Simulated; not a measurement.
# How long does r²SCAN take for C4H7FOSi?

C4H7FOSi (SMILES FCC1C=CO[SiH2]1) has 14 atoms, and is taken here as neutral and with spin multiplicity 1. A run at the r²SCAN-D4/def2-SVP level (137 basis functions) finished in 2.3 s, on 2 threads of an Intel Xeon at 2.7 GHz. Every run below took under ten seconds.

Neighbour distances include: Si–O 1.65 Å, Si–C 1.93 Å, C–F 1.38 Å, C–O 1.37 Å. Single points, computed with an electronic-structure code. Each run used 2 threads of an Intel Xeon at 2.7 GHz.
- r²SCAN-D4 (def2-SVP, 137 functions; no search from other starts): 2.3 s; energy −620.65284 hartree
- HF (STO-3G, 46 functions): 0.45 s; energy −611.18683 hartree

No ratio is drawn from the two times, since the runs differ in settings.

The r²SCAN-D4/def2-SVP run was launched with `dft run input.yaml --threads 2 --pin off --max-ram 5220MiB --events-out events.jsonl --progress --plain --runs-dir runs`.

Each time is the wall time of a single run on a shared host, where other jobs can slow it. The times of the program are those of a development build of December 2026. Unless noted, its times include a search for a lower state from other starts. The results hold for the settings shown, and need not be converged.
